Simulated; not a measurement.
# What PBE and CCSD(T) cost for B2H3

B2H3 has 5 atoms, and is taken here as neutral and with spin multiplicity 4, which need not be its ground state. A run at the CCSD(T)/def2-TZVPP level (104 basis functions) took 2.1 s, on 4 threads of an Arm Neoverse V2, building on an earlier run.

Neighbour distances: B–B 1.67 Å, B–H 1.18 to 1.22 Å. Single points, computed with an electronic-structure code. Settings: unrestricted; no search from other starts. Each run used 4 threads of an Arm Neoverse V2.

| Method | Basis | Energy (hartree) | Correlation energy (hartree) | Wall time | Notes |
| --- | --- | --- | --- | --- | --- |
| LDA | def2-TZVP (80 functions) | −50.67807 | – | 0.25 s | started from an earlier run |
| PBE-D4 | def2-TZVP (80 functions) | −51.20116 | – | 0.40 s | started from an earlier run |
| B97M-V | def2-TZVP (80 functions) | −51.31047 | – | 1.3 s | started from an earlier run |
| r²SCAN-D4 | def2-TZVP (80 functions) | −51.26238 | – | 0.85 s | started from an earlier run |
| HF | STO-3G (13 functions) | −50.22844 | – | 0.05 s |  |
| BHLYP-D4 | def2-TZVP (80 functions) | −51.25970 | – | 0.40 s | started from an earlier run |
| LC-ωPBE | def2-TZVP (80 functions) | −51.24295 | – | 0.50 s | started from an earlier run |
| ωB97M-V | def2-TZVP (80 functions) | −51.24023 | – | 1.1 s | started from an earlier run |
| MP2 | def2-TZVP (80 functions) | −51.09266 | −0.15978 | 0.15 s | 2 frozen orbitals; started from an earlier run |
| RPA@PBE | def2-TZVP (80 functions) | −51.26897 | −0.35520 | 0.45 s | 2 frozen orbitals; started from an earlier run |
| CCSD(T) | def2-TZVPP (104 functions) | −51.13878 | −0.20533 | 2.1 s | 2 frozen orbitals; started from an earlier run |

No ratio to PBE-D4/def2-TZVP is drawn for the higher levels, because of different settings or a start from an earlier run.

The CCSD(T)/def2-TZVPP run was launched with `dft run in.yaml --threads 4 --pin off --events-out ev --progress --plain --max-ram 3916MiB`.

Each time is the wall time of a single run on a shared host, where other jobs can slow it. The program was a development build of December 2026, and later builds may differ in speed. The results hold for the settings shown, and need not be converged.
